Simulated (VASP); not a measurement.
# The cost of calculations on AgCd

The system is a crystal of composition AgCd. A relaxation of cell and atoms at the r²SCAN level (2 atoms, 10×16×16 k mesh) took 93 min in VASP, with 1 MPI rank on an Intel Xeon.

Starting cell: 2 atoms, space group Amm2, edges of 4.760, 3.077 and 3.077 Å, angles of 57.3°, 90° and 90°, 18.96 Å³ per atom. Relaxations of cell and atoms, run with VASP 6.6.1. Settings: no spin polarisation.

| Method | Basis | k mesh | Relaxed volume (Å³/atom) | Gap (eV) | Wall time | Hardware |
| --- | --- | --- | --- | --- | --- | --- |
| PBEsol | PAW (Ag, Cd), 500 eV | 4×7×7 | 18.40 | none | 3.8 min | 1 MPI rank, AMD EPYC (Zen 4) |
| r²SCAN | PAW (Ag, Cd), 550 eV | 10×16×16 | 18.91 | none | 93 min | 1 MPI rank, Intel Xeon |

No ratio is drawn from the two times, since the runs differ in hardware and settings. The time of r²SCAN includes a first relaxation with PBE, which took 15 min.

Each step of the r²SCAN run was launched with `mpirun -np 1 vasp_std > vasp.out`.

Each time is the wall time of a single run on a host shared with other jobs, which makes it rough. The results hold for the settings shown, and need not be converged.
